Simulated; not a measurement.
# NaI at 2 levels of theory: results, times and hardware

The system is a crystal of composition NaI. A run at the r²SCAN level (4 atoms, 6×6×4 k mesh) needed 2.2 min, on 1 thread of an Arm Neoverse V2.

Cell: 4 atoms, space group P6_3mc, edges of 5.151, 5.151 and 7.973 Å, angles of 90°, 90° and 120°, 45.80 Å³ per atom. Single points with forces, stress, bands on a path, DOS, Bader charges, populations and fields on a grid, computed with an electronic-structure code. Settings: a 6×6×4 k mesh; no spin polarisation. Each run used 1 thread of an Arm Neoverse V2.
- PBE (plane waves to 420 eV with PAW): 74 s; gap 3.70 eV, pressure 0.0 GPa
- r²SCAN (plane waves to 500 eV with PAW): 2.2 min; gap 4.30 eV, pressure −0.3 GPa

No ratio is drawn from the two times, since the runs differ in settings.

The r²SCAN run was launched with `dft run input.yaml --threads 1 --pin off --max-ram 2048MiB --backend cpu --events-out ev --progress --plain --runs-dir out`.

Times are wall-clock times, each measured once on a host shared with other jobs, which makes it rough. The program was a development build of December 2026, and later builds may differ in speed. Gaps are read on the k mesh, which can miss the band edges. Results belong to these settings; their convergence is not shown here.
